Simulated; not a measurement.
# C3H5ClGaN at 4 levels of theory: results, times and hardware

C3H5ClGaN (SMILES [CH3][Ga]([Cl])[CH2]C#N) has 11 atoms, and is taken here as neutral and with spin multiplicity 1. A run at the CCSD(T)/def2-SVP level (131 basis functions) needed 9.6 s, on 2 threads of an Intel Xeon 6975P-C (Granite Rapids).

Neighbour distances include: Ga–Cl 2.16 Å, Ga–C 1.94 to 1.99 Å, C–N 1.16 Å, C–C 1.44 Å. Single points, computed with an electronic-structure code. Hardware for each run: 2 threads of an Intel Xeon 6975P-C (Granite Rapids).
- PBE0 (def2-SVPD, 185 functions; also forces): 4.8 s; energy −2556.07680 hartree, HOMO–LUMO gap 6.78 eV, dipole 1.87 D
- MP2 (def2-TZVPP, 284 functions; 18 frozen orbitals): 6.9 s; energy −2554.95347 hartree, correlation energy −1.09451 hartree
- CCSD(T) (def2-SVP, 131 functions; 18 frozen orbitals): 9.6 s; energy −2554.22520 hartree, correlation energy −0.96714 hartree

No ratio to PBE0/def2-SVPD is drawn for MP2/def2-TZVPP or CCSD(T)/def2-SVP, since the runs differ in settings.

Another geometry was used too. Neighbour distances include: Ga–Cl 2.10 Å, Ga–C 2.04 to 2.09 Å, C–N 1.15 Å, C–C 1.42 Å. Single point, computed with an electronic-structure code. Settings: def2-SVP (131 functions); no search from other starts. r²SCAN-D4 took 1.4 s on 2 threads of an Intel Xeon 6975P-C (Granite Rapids). Result: energy −2556.52547 hartree, HOMO–LUMO gap 5.03 eV.

The CCSD(T)/def2-SVP run was launched with `dft run input.yaml --threads 2 --pin off --max-ram 5220MiB --events-out events.jsonl --progress --plain --runs-dir runs`.

Times are wall-clock times, each measured once on a shared host, where other jobs can slow it. The times of the program are those of a development build of December 2026. Unless noted, its times include a search for a lower state from other starts. Results belong to these settings; their convergence is not shown here.
